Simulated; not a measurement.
# What PBE and r²SCAN cost for CoZn3N3

The system is a crystal of composition CoZn3N3. A run at the r²SCAN level (7 atoms, 10×10×4 k mesh) needed 2.1 min, on 1 thread of an Arm Neoverse V2.

Cell: 7 atoms, space group P4/mmm, edges of 2.983, 2.983 and 8.668 Å, angles of 90°, 11.02 Å³ per atom. Single points with forces, stress and populations, run with an electronic-structure code. Settings: spin-polarised. Hardware for each run: 1 thread of an Arm Neoverse V2.
- PBE (plane waves to 420 eV with PAW; 8×8×4 mesh): 37 s; no gap, pressure −0.2 GPa, largest force 0.037 eV/Å, net moment 2.46 μB
- r²SCAN (plane waves to 500 eV with PAW; 10×10×4 mesh): 2.1 min; no gap, pressure −4.0 GPa, largest force 0.180 eV/Å, net moment 2.87 μB

No ratio is drawn from the two times, since the runs differ in settings.

The r²SCAN run was launched with `dft run input.yaml --threads 1 --pin off --max-ram 2560MiB --backend cpu --events-out ev --progress --plain --runs-dir out`.

Each time is the wall time of a single run on a shared host, where other jobs can slow it. The times of the program are those of a development build of December 2026. With spin, its times can include a search for a lower state. Some runs may not have reached the lowest state. The results hold for the settings shown, and need not be converged.
